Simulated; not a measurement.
# What PBE and MP2 cost for InB10

InB10 has 11 atoms, and is taken here as neutral and with spin multiplicity 2. A run at the MP2/def2-SVP level (166 basis functions) needed 4.5 s, on 4 threads of an Intel Xeon Platinum 8581C (Emerald Rapids).

Neighbour distances: In–B 2.59 Å, B–B 1.59 to 1.81 Å. Single points, run with an electronic-structure code. Settings: unrestricted; no search from other starts; core potential. Each run used 4 threads of an Intel Xeon Platinum 8581C (Emerald Rapids).

| Method | Basis | Energy (hartree) | Correlation energy (hartree) | Wall time | Notes |
| --- | --- | --- | --- | --- | --- |
| PBE-D4 | def2-TZVP (360 functions) | −438.16051 | – | 7.5 s | started from an earlier run |
| HF | def2-TZVP (360 functions) | −435.80048 | – | 1.7 min | started from an earlier run |
| PBE0-D4 | def2-TZVP (360 functions) | −438.17968 | – | 23 s |  |
| MP2 | def2-SVP (166 functions) | −436.46486 | −0.92018 | 4.5 s | 14 frozen orbitals |

No ratio to PBE-D4/def2-TZVP is drawn for PBE0-D4/def2-TZVP or MP2/def2-SVP, since the runs differ in settings. ⟨S²⟩ of the unrestricted determinant reaches 1.13, against 0.75 for a pure spin state.

The MP2/def2-SVP run was launched with `dft run in.yaml --threads 4 --pin off --events-out ev --progress --plain --max-ram 4787MiB`.

Times are wall-clock times, each measured once on a host shared with other jobs, which makes it rough. The program was a development build of December 2026, and later builds may differ in speed. Results belong to these settings; their convergence is not shown here.
